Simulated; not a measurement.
# GeH3Se at 6 levels of theory: results, times and hardware

GeH3Se (SMILES [GeH3][Se-]) has 5 atoms, and is taken here with a charge of −1 and with spin multiplicity 1. A run at the CCSD(T)/def2-TZVPPD level (162 basis functions) needed 13 s, on 2 threads of an AMD EPYC 9R14 (Zen 4). Every run below took under a minute.

Neighbour distances: Ge–Se 2.28 Å, Ge–H 1.57 Å. Single points, run with an electronic-structure code. Settings: def2-TZVPPD (162 functions). Hardware for each run: 2 threads of an AMD EPYC 9R14 (Zen 4).

| Method | Energy (hartree) | Correlation energy (hartree) | HOMO–LUMO gap (eV) | Wall time | Notes |
| --- | --- | --- | --- | --- | --- |
| PBE-D4 | −4479.76058 | – | – | 1.3 s |  |
| r²SCAN-D4 | −4480.42031 | – | – | 2.6 s |  |
| B3LYP-D4 | −4480.53567 | – | – | 1.9 s |  |
| PBE0-D4 | −4479.89527 | – | 4.56 | 2.0 s |  |
| ωB97M-V | −4480.17792 | – | – | 6.0 s |  |
| CCSD(T) | −4477.60800 | −0.58422 | – | 13 s | 18 frozen orbitals |

On like hardware and at like settings, r²SCAN-D4 took about 2.0 times as long as PBE-D4, ωB97M-V about 4.6 times and CCSD(T) about 10 times.

The CCSD(T) run was launched with `dft run in.yaml --threads 2 --pin off --events-out ev --progress --plain --max-ram 4352MiB`.

Each time is the wall time of a single run on a host shared with other jobs, which makes it rough. The program was a development build of December 2026, and later builds may differ in speed. Unless noted, its times include a search for a lower state from other starts. Results belong to these settings; their convergence is not shown here.
